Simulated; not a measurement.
# The cost of calculations on ZrH4O2Cl4

ZrH4O2Cl4 has 11 atoms, and is taken here as neutral and with spin multiplicity 1. A run at the CCSD(T)/def2-SVP level (151 basis functions) finished in 13 s, on 4 threads of an Intel Xeon 6975P-C (Granite Rapids), building on an earlier run. Every run below took under a minute.

Neighbour distances: Zr–Cl 2.36 to 2.41 Å, Zr–O 2.33 Å, O–H 0.97 Å. Single points, run with an electronic-structure code. Settings: no search from other starts; core potential; started from an earlier run. Each one ran with 4 threads of an Intel Xeon 6975P-C (Granite Rapids).

| Method | Basis | Energy (hartree) | Correlation energy (hartree) | HOMO–LUMO gap (eV) | Dipole (D) | Wall time | Notes |
| --- | --- | --- | --- | --- | --- | --- | --- |
| PBE-D4 | def2-TZVP (274 functions) | −2040.31969 | – | 4.47 | 5.52 | 2.7 s | also forces |
| r²SCAN-D4 | def2-TZVP (274 functions) | −2041.05242 | – | 4.92 | – | 4.2 s |  |
| HSE06-D4 | def2-TZVP (274 functions) | −2040.40199 | – | 5.82 | – | 4.5 s |  |
| PBE0-D4 | def2-TZVP (274 functions) | −2040.44158 | – | 6.59 | – | 4.1 s |  |
| ωB97M-V | def2-TZVP (274 functions) | −2040.99030 | – | 10.85 | – | 10 s |  |
| B2PLYP | def2-TZVP (274 functions) | −2040.49149 | – | – | – | 6.5 s | 22 frozen orbitals |
| MP2 | def2-TZVP (274 functions) | −2038.65203 | −1.56625 | – | – | 4.2 s | 22 frozen orbitals |
| CCSD(T) | def2-SVP (151 functions) | −2037.54159 | −1.26697 | – | – | 13 s | 22 frozen orbitals |

No ratio to PBE-D4/def2-TZVP is drawn for the higher levels, since the runs differ in settings.

The CCSD(T)/def2-SVP run was launched with `dft run in.yaml --threads 4 --pin off --events-out ev --progress --plain --max-ram 4787MiB`.

Each time is the wall time of a single run on a host shared with other jobs, which makes it rough. The program was a development build of December 2026, and later builds may differ in speed. The results hold for the settings shown, and need not be converged.
